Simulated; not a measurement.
The cost of calculations on SnGeSiH6

SnGeSiH6 (SMILES [SiH3][Sn][GeH3]) has 9 atoms, and is taken here as neutral and with spin multiplicity 1. A run at the CCSD(T)/def2-SVP level (106 basis functions) needed 12 s, on 2 threads of an AMD EPYC 7R43 (Zen 3).

Neighbour distances: Sn–Ge 2.68 Å, Sn–Si 2.66 Å, Ge–H 1.54 to 1.55 Å, Si–H 1.50 Å. Single points, computed with an electronic-structure code. Settings: core potential. Each run used 2 threads of an AMD EPYC 7R43 (Zen 3).

Method   Basis                       Energy (hartree)  Correlation energy (hartree)  HOMO–LUMO gap (eV)  Dipole (D)  Wall time  Notes
PBE0     def2-TZVPD (207 functions)  −2584.01268       –                             3.10                1.37        9.3 s      also forces
MP2      def2-TZVPP (224 functions)  −2581.84174       −0.70313                      –                   –           7.8 s      18 frozen orbitals
CCSD(T)  def2-SVP (106 functions)    −2581.26147       −0.49577                      –                   –           12 s       18 frozen orbitals

No ratio to PBE0/def2-TZVPD is drawn for MP2/def2-TZVPP or CCSD(T)/def2-SVP, since the runs differ in settings.

Another geometry was used too. Neighbour distances: Sn–Ge 2.65 Å, Sn–Si 2.61 Å, Ge–H 1.51 to 1.52 Å, Si–H 1.47 to 1.48 Å. Single point, computed with an electronic-structure code. Settings: def2-SVP (106 functions); no search from other starts; core potential. r²SCAN-D4 took 1.9 s on 2 threads of an AMD EPYC 7R43 (Zen 3). Result: energy −2584.06209 hartree, HOMO–LUMO gap 1.60 eV.

The CCSD(T)/def2-SVP run was launched with:
    dft run input.yaml --threads 2 --pin off --max-ram 4350MiB --events-out events.jsonl --progress --plain --runs-dir runs

Times are wall-clock times, each measured once on a host shared with other jobs, which makes it rough. The program was a development build of December 2026, and later builds may differ in speed. Unless noted, its times include a search for a lower state from other starts. Results belong to these settings; their convergence is not shown here.
